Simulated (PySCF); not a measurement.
# Timings for SiH2SCl: PBE, CCSDT(Q) and more

SiH2SCl has 5 atoms, and is taken here with a charge of +1 and with spin multiplicity 1. A run at the CCSDT(Q)/STO-3G level (29 basis functions) took 3.3 s in PySCF, on 1 thread of an Intel Xeon Platinum 8488C (Sapphire Rapids). Every run below took under ten seconds.

Neighbour distances: Si–Cl 2.05 Å, Si–S 2.13 Å, S–H 1.35 Å, Si–H 1.49 Å. Single points, computed with PySCF 2.14.0. Settings: STO-3G (29 functions).

| Method | Energy (hartree) | Correlation energy (hartree) | HOMO–LUMO gap (eV) | Wall time | Hardware | Notes |
| --- | --- | --- | --- | --- | --- | --- |
| PBE | −1135.55070 | – | 1.84 | 4.8 s | 1 thread, Intel Xeon Platinum 8488C (Sapphire Rapids) |  |
| SVWN5 | −1131.97673 | – | 1.84 | 2.4 s | 1 thread, Intel Xeon Platinum 8488C (Sapphire Rapids) |  |
| r²SCAN | −1136.05298 | – | 2.04 | 6.0 s | 1 thread, Intel Xeon Platinum 8488C (Sapphire Rapids) |  |
| B3LYP | −1136.08724 | – | 3.24 | 4.2 s | 1 thread, Intel Xeon Platinum 8488C (Sapphire Rapids) |  |
| PBE0 | −1135.70987 | – | 3.63 | 4.2 s | 1 thread, Intel Xeon Platinum 8488C (Sapphire Rapids) |  |
| B2PLYP | −1135.63061 | – | – | 7.2 s | 1 thread, Arm Neoverse N1 | 15 frozen orbitals |
| MP2 | −1134.40637 | −0.08701 | – | 0.69 s | 1 thread, Intel Xeon Platinum 8488C (Sapphire Rapids) | 15 frozen orbitals |
| CISD | −1134.42903 | −0.10967 | – | 0.75 s | 1 thread, Intel Xeon Platinum 8488C (Sapphire Rapids) | 15 frozen orbitals |
| CCSD(T) | −1134.44284 | −0.12348 | – | 0.85 s | 1 thread, Intel Xeon Platinum 8488C (Sapphire Rapids) | 15 frozen orbitals |
| CCSDT | −1134.44394 | −0.12458 | – | 1.9 s | 1 thread, Intel Xeon Platinum 8488C (Sapphire Rapids) | 15 frozen orbitals |
| CCSDT(Q) | −1134.44407 | −0.12471 | – | 3.3 s | 1 thread, Intel Xeon Platinum 8488C (Sapphire Rapids) | 15 frozen orbitals |

On like hardware and at like settings, r²SCAN took about 1.2 times as long as PBE, PBE0 about 0.87 times and CCSDT(Q) about 0.69 times. A ratio under one can come from fewer iterations or a quieter host. No ratio to PBE is drawn for some of the others, because of different hardware or a very short run. CCSDT(Q) lies 1.23 millihartree below CCSD(T).

The CCSDT(Q) run was launched with `OMP_NUM_THREADS=1 python run.py`.

Times are wall-clock times, each measured once on a shared host, where other jobs can slow it. The results hold for the settings shown, and need not be converged.
